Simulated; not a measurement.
# Ge3H6O9: results and run times by method

Ge3H6O9 has 18 atoms, and is taken here as neutral and with spin multiplicity 1. A run at the MP2/def2-SVP level (252 basis functions) took 32 s, on 4 threads of an Intel Xeon at 2.5 GHz, building on an earlier run. Every run below took under five minutes.

Neighbour distances: Ge–O 1.66 to 2.19 Å, O–O 1.46 to 1.49 Å, O–H 0.98 to 1.09 Å. Single points, run with an electronic-structure code. Settings: no search from other starts. Each one ran with 4 threads of an Intel Xeon at 2.5 GHz.

| Method | Basis | Energy (hartree) | Correlation energy (hartree) | HOMO–LUMO gap (eV) | Dipole (D) | Wall time | Notes |
| --- | --- | --- | --- | --- | --- | --- | --- |
| PBE-D4 | def2-TZVP (459 functions) | −6910.34691 | – | 3.58 | – | 30 s | started from an earlier run |
| B97M-V | def2-TZVP (459 functions) | −6910.54502 | – | 4.22 | – | 83 s | started from an earlier run |
| r²SCAN-D4 | def2-TZVP (459 functions) | −6911.59254 | – | 4.09 | 1.88 | 55 s | started from an earlier run; also forces |
| HF | STO-3G (105 functions) | −6823.20405 | – | 11.76 | – | 6.0 s |  |
| B3LYP-D4 | def2-TZVP (459 functions) | −6912.09654 | – | 5.55 | – | 72 s | started from an earlier run |
| PBE0-D4 | def2-TZVP (459 functions) | −6910.43516 | – | 5.98 | – | 98 s | started from an earlier run |
| MP2 | def2-SVP (252 functions) | −6904.29846 | −2.40021 | – | – | 32 s | 36 frozen orbitals; started from an earlier run |

No ratio to PBE-D4/def2-TZVP is drawn for the higher levels, because of different settings or a start from an earlier run.

The MP2/def2-SVP run was launched with `dft run in.yaml --threads 4 --pin off --events-out ev --progress --plain --max-ram 6963MiB`.

Each time is the wall time of a single run on a shared host, where other jobs can slow it. The times of the program are those of a development build of December 2026. Results belong to these settings; their convergence is not shown here.
